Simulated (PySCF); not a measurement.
# What PBE and CCSD(T) cost for GaI2F

GaI2F has 4 atoms, and is taken here as neutral and with spin multiplicity 1. A run at the CCSD(T)/def2-TZVP level (179 basis functions) needed 12 min in PySCF, on 4 threads of an Intel Xeon Platinum 8259CL (Cascade Lake).

Neighbour distances: Ga–I 2.45 Å, Ga–F 1.74 Å. Single points, computed with PySCF 2.14.0. Settings: def2-TZVPP (179 functions); density fitting; core potential. Hardware for each run: 2 threads of an AMD EPYC 9R45 (Zen 5).

| Method | Energy (hartree) | HOMO–LUMO gap (eV) | Dipole (D) | Wall time | Notes |
| --- | --- | --- | --- | --- | --- |
| PBE-D4 | −2619.91103 | 3.76 | 1.51 | 8.7 s |  |
| SVWN5 | −2615.86463 | 3.62 | 1.60 | 7.2 s |  |
| r²SCAN-D4 | −2620.50006 | 4.28 | 1.52 | 11 s |  |
| B3LYP-D4 | −2620.56065 | 5.19 | 1.61 | 4.8 s |  |
| PBE0-D4 | −2619.99972 | 5.74 | 1.58 | 4.8 s |  |
| ωB97M-V | −2620.15551 | 9.68 | 1.52 | 25 s |  |
| PBE-QIDH | −2619.17781 | – | – | 5.1 s | 23 frozen orbitals |

At the same numerical settings on the same kind of machine, r²SCAN-D4 took about 1.3 times as long as PBE-D4, ωB97M-V about 2.8 times and PBE-QIDH about 0.59 times. A ratio under one can come from fewer iterations or a quieter host.

Neighbour distances: Ga–I 2.45 Å, Ga–F 1.74 Å. Single points, computed with PySCF 2.14.0. Settings: density fitting; core potential. Each one ran with 4 threads of an Intel Xeon Platinum 8259CL (Cascade Lake).

| Method | Basis | Energy (hartree) | Correlation energy (hartree) | Wall time | Notes |
| --- | --- | --- | --- | --- | --- |
| MP2 | def2-TZVPP (179 functions) | −2617.67195 | −1.45150 | 5.1 s | 18 frozen orbitals |
| CCSD(T) | def2-TZVP (179 functions) | −2617.64165 | −1.42120 | 12 min | 18 frozen orbitals |

No cost ratio is given, since the runs differ in settings.

The CCSD(T)/def2-TZVP run was launched with `python input.py`.

Each time is the wall time of a single run on a host shared with other jobs, which makes it rough. The results hold for the settings shown, and need not be converged.
